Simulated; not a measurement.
# C2H5GeNO at 11 levels of theory: results, times and hardware

C2H5GeNO has 10 atoms, and is taken here as neutral and with spin multiplicity 1. A run at the CCSD(T)/def2-TZVPP level (242 basis functions) finished in 65 s, on 4 threads of an AMD EPYC 9R45 (Zen 5). Every run below took under five minutes.

Neighbour distances include: Ge–O 1.88 Å, Ge–C 1.89 to 2.27 Å, C–O 1.35 Å, C–N 1.36 Å. Single points, computed with an electronic-structure code. Each one ran with 4 threads of an AMD EPYC 9R45 (Zen 5).

| Method | Basis | Energy (hartree) | Correlation energy (hartree) | HOMO–LUMO gap (eV) | Dipole (D) | Wall time | Notes |
| --- | --- | --- | --- | --- | --- | --- | --- |
| LDA | def2-TZVPP (242 functions) | −2281.40345 | – | 3.50 | – | 0.65 s |  |
| revPBE-D4 | def2-TZVPP (242 functions) | −2286.06270 | – | 3.64 | – | 0.95 s |  |
| B97M-V | def2-TZVPP (242 functions) | −2285.84714 | – | 4.06 | – | 2.9 s |  |
| r²SCAN-D4 | def2-TZVPP (242 functions) | −2286.14281 | – | 4.09 | 1.43 | 2.0 s | also forces |
| HSE06-D4 | def2-TZVPP (242 functions) | −2285.75949 | – | 4.84 | – | 1.5 s |  |
| PBE0-D4 | def2-TZVPP (242 functions) | −2285.76984 | – | 5.61 | – | 1.2 s |  |
| ωB97X-V | def2-TZVPP (242 functions) | −2286.00544 | – | 9.95 | – | 3.1 s |  |
| B2PLYP | def2-TZVPP (242 functions) | −2285.73098 | – | – | – | 2.5 s | 13 frozen orbitals |
| MP2 | def2-QZVPP (467 functions) | −2284.76477 | −1.32819 | – | – | 10 s | 13 frozen orbitals |
| RPA@PBE | def2-TZVPP (242 functions) | −2284.89148 | −1.58185 | – | – | 2.2 s | 13 frozen orbitals |
| CCSD(T) | def2-TZVPP (242 functions) | −2284.45776 | −1.07272 | – | – | 65 s | 13 frozen orbitals |

At the same numerical settings on the same kind of machine, B2PLYP/def2-TZVPP took about 0.84 times as long as B97M-V/def2-TZVPP, RPA@PBE/def2-TZVPP about 0.77 times and CCSD(T)/def2-TZVPP about 22 times. A ratio under one can come from fewer iterations or a quieter host. No ratio to B97M-V/def2-TZVPP is drawn for MP2/def2-QZVPP, since the runs differ in settings.

The CCSD(T)/def2-TZVPP run was launched with `dft run in.yaml --threads 4 --pin off --events-out ev --progress --plain --max-ram 10444MiB`.

Each time is the wall time of a single run on a host shared with other jobs, which makes it rough. The program was a development build of December 2026, and later builds may differ in speed. Unless noted, its times include a search for a lower state from other starts. Results belong to these settings; their convergence is not shown here.
